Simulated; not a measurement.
# What PBE and r²SCAN cost for Ti3Sn

The system is a crystal of composition Ti3Sn. A relaxation of cell and atoms at the r²SCAN level (8 atoms, 8×8×8 k mesh) finished in 4.8 min, on 1 thread of a virtual AMD Turin (Zen 5).

Starting cell: 8 atoms, space group Cmcm, edges of 5.980, 5.980 and 4.741 Å, angles of 90°, 90° and 122.7°, 17.83 Å³ per atom. Relaxations of cell and atoms, run with an electronic-structure code. Settings: an 8×8×8 k mesh; no spin polarisation.

| Method | Basis | Relaxed volume (Å³/atom) | Gap (eV) | Wall time | Hardware |
| --- | --- | --- | --- | --- | --- |
| PBE | PAW, 420 eV | 18.03 | none | 11 min | 1 thread, Intel Xeon at 2.5 GHz (Skylake/Cascade Lake) |
| PBEsol | PAW, 420 eV | 17.33 | none | 2.9 min | 4 threads, Intel Xeon at 2.5 GHz (Skylake/Cascade Lake) |
| r²SCAN | PAW, 500 eV | 17.80 | none | 4.8 min | 1 thread, virtual AMD Turin (Zen 5) |

No ratio to PBE is drawn for r²SCAN, since the runs differ in hardware and settings.

The r²SCAN run was launched with `dft run input.yaml --threads 1 --pin off --max-ram 3072MiB --backend cpu --events-out ev --progress --plain --runs-dir out`.

Each time is the wall time of a single run on a host shared with other jobs, which makes it rough. The program was a development build of December 2026, and later builds may differ in speed. Results belong to these settings; their convergence is not shown here.
